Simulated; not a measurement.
# CH5LiO2Si: results and run times by method

CH5LiO2Si has 10 atoms, and is taken here as neutral and with spin multiplicity 1. A run at the CCSD(T)/def2-SVP level (94 basis functions) needed 15 s, on 2 threads of an AMD EPYC (Zen 3).

Neighbour distances include: Si–O 1.59 to 1.76 Å, Si–C 1.87 Å, Li–Si 2.44 Å, Li–O 1.76 to 1.91 Å. Single points, computed with an electronic-structure code. Hardware for each run: 2 threads of an AMD EPYC (Zen 3).

| Method | Basis | Energy (hartree) | Correlation energy (hartree) | HOMO–LUMO gap (eV) | Dipole (D) | Wall time | Notes |
| --- | --- | --- | --- | --- | --- | --- | --- |
| PBE0 | def2-TZVPD (222 functions) | −488.48384 | – | 6.22 | 4.74 | 20 s | also forces |
| MP2 | def2-TZVPP (224 functions) | −487.97882 | −0.82817 | – | – | 13 s | 8 frozen orbitals |
| CCSD(T) | def2-SVP (94 functions) | −487.47530 | −0.67651 | – | – | 15 s | 8 frozen orbitals |

No ratio to PBE0/def2-TZVPD is drawn for MP2/def2-TZVPP or CCSD(T)/def2-SVP, since the runs differ in settings.

Another geometry was used too. Neighbour distances include: Si–O 1.56 to 1.72 Å, Si–C 1.90 Å, Li–Si 2.49 Å, Li–O 1.72 to 2.00 Å. Single point, computed with an electronic-structure code. Settings: def2-SVP (94 functions); no search from other starts. r²SCAN-D4 took 5.4 s on 2 threads of an AMD EPYC (Zen 3). Result: energy −488.35527 hartree.

The CCSD(T)/def2-SVP run was launched with `dft run input.yaml --threads 2 --pin off --max-ram 4350MiB --events-out events.jsonl --progress --plain --runs-dir runs`.

Each time is the wall time of a single run on a shared host, where other jobs can slow it. The times of the program are those of a development build of December 2026. Unless noted, its times include a search for a lower state from other starts. The results hold for the settings shown, and need not be converged.
